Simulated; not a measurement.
# The cost of calculations on LiNbIr2

The system is a crystal of composition LiNbIr2. A relaxation of cell and atoms at the r²SCAN level (4 atoms, 14×14×14 k mesh) finished in 75 s, on 1 thread of an Arm Neoverse V2.

Starting cell: 4 atoms, space group Fm-3m, edges of 4.346 Å, angles of 60°, 14.51 Å³ per atom. Relaxations of cell and atoms, run with an electronic-structure code. Settings: a 14×14×14 k mesh; no spin polarisation. Each one ran with 1 thread of an Arm Neoverse V2.

| Method | Basis | Relaxed volume (Å³/atom) | Gap (eV) | Wall time |
| --- | --- | --- | --- | --- |
| PBE | PAW, 420 eV | 14.58 | none | 30 s |
| r²SCAN | PAW, 500 eV | 14.35 | none | 75 s |

No cost ratio is given, since the runs differ in settings.

The r²SCAN run was launched with `dft run input.yaml --threads 1 --pin off --max-ram 2560MiB --backend cpu --events-out ev --progress --plain --runs-dir out`.

Each time is the wall time of a single run on a shared host, where other jobs can slow it. The program was a development build of December 2026, and later builds may differ in speed. The results hold for the settings shown, and need not be converged.
